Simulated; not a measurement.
# SnSi62 at 2 levels of theory: results, times and hardware

The system is a supercell of composition SnSi62. A run at the HSE06 level (63 atoms, 1×1×1 shifted k mesh) took 12 s, on one NVIDIA GB200 GPU and 8 threads of an Arm Neoverse V2. Every run below took under a minute.

Cell: 63 atoms, edges of 10.866 Å, angles of 90°, 20.36 Å³ per atom. Single point with forces, populations and analysis of states, computed with an electronic-structure code. Settings: plane waves to 420 eV with PAW; a 1×1×1 shifted k mesh; no spin polarisation; symmetry off. HSE06 took 12 s on one NVIDIA GB200 GPU and 8 threads of an Arm Neoverse V2. Result: largest force 0.150 eV/Å.

At one k point in this cell, the results of HSE06 may be off.

Starting cell: 63 atoms, edges of 10.866 Å, angles of 90°, 20.36 Å³ per atom. Its atoms' positions may differ from those above. Relaxation of the atoms, run with an electronic-structure code. Further output: populations. Settings: plane waves to 420 eV with PAW; a 1×1×1 shifted k mesh; no spin polarisation; symmetry off. PBEsol took 33 s on 7 threads of an Arm Neoverse V2. Result: gap 0.53 eV.

The HSE06 run was launched with `dft run in.yaml --threads 8 --pin off --max-ram 118750MiB --runs-dir r --events-out ev --progress --plain --backend cuda --devices 0, --max-vram 170GiB`.

Times are wall-clock times, each measured once on a shared host, where other jobs can slow it. Other jobs may have used the GPU too. The program was a development build of December 2026, and later builds may differ in speed. Gaps lie between the cell's highest filled and lowest empty level on the k mesh. Results belong to these settings; their convergence is not shown here.
